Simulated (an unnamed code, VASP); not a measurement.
# What PBE and r²SCAN cost for Rh3Pd

The system is a crystal of composition Rh3Pd. A relaxation of cell and atoms at the r²SCAN level (4 atoms, 7×7×7 k mesh) took 9.6 min in VASP, with 1 MPI rank on an Intel Xeon Platinum 8488C (Sapphire Rapids).

Starting cell: 4 atoms, space group Pm-3m, edges of 3.780 Å, angles of 90°, 13.51 Å³ per atom. Relaxation of cell and atoms, computed with VASP 6.6.1. Settings: plane waves to 550 eV with PAW (Pd, Rh_pv); a 7×7×7 k mesh; no spin polarisation. r²SCAN took 9.6 min with 1 MPI rank on an Intel Xeon Platinum 8488C (Sapphire Rapids). Result: relaxed volume 14.06 Å³/atom, no gap.

The time of r²SCAN includes a first relaxation with PBE, which took 3.1 min. A busy host probably lengthened the run of r²SCAN.

Starting cell: 4 atoms, space group Pm-3m, edges of 3.722 Å, angles of 90°, 12.89 Å³ per atom. Relaxation of cell and atoms, run with the unnamed code. Settings: plane waves to 420 eV with PAW; a 6×6×6 k mesh; no spin polarisation; PBE. Result: relaxed volume 14.35 Å³/atom, no gap.

Each step of the r²SCAN run was launched with `mpirun -np 1 vasp_std > vasp.out`.

Times are wall-clock times, each measured once on a shared host, where other jobs can slow it. The unnamed code was a development build of December 2026. Results belong to these settings; their convergence is not shown here.
